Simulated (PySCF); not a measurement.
# C4H6N2S at 2 levels of theory: results, times and hardware

C4H6N2S has 13 atoms, and is taken here as neutral and with spin multiplicity 1. A TDDFT calculation at the B3LYP/def2-SVPD level (195 basis functions) finished in 23 s in PySCF, on 1 thread of an Arm Neoverse V2. Every run below took under a minute.

Neighbour distances include: N–S 1.56 Å, C–S 1.68 Å, N–N 1.27 Å, C–N 1.36 Å. No bond of normal length joins C4H5N2S and H, which come within 1.40 Å. TDDFT calculation with polarisability, computed with PySCF 2.14.0 (with in-house routines). Settings: def2-SVPD (195 functions); density fitting. B3LYP (5 singlets and 2 triplets) took 23 s on 1 thread of an Arm Neoverse V2. Result: lowest singlet excitation 4.13 eV, HOMO–LUMO gap 5.45 eV.

The geometry is the same as above. NMR calculation with field gradients, computed with PySCF 2.14.0 (with in-house routines). Settings: pcSseg-1 (156 functions); density fitting. PBE0 took 14 s on 1 thread of an Arm Neoverse V2. Result: mean C shielding 75.4 ppm, mean H shielding 25.05 ppm, HOMO–LUMO gap 6.03 eV.

Times are wall-clock times, each measured once on a shared host, where other jobs can slow it. The results hold for the settings shown, and need not be converged.
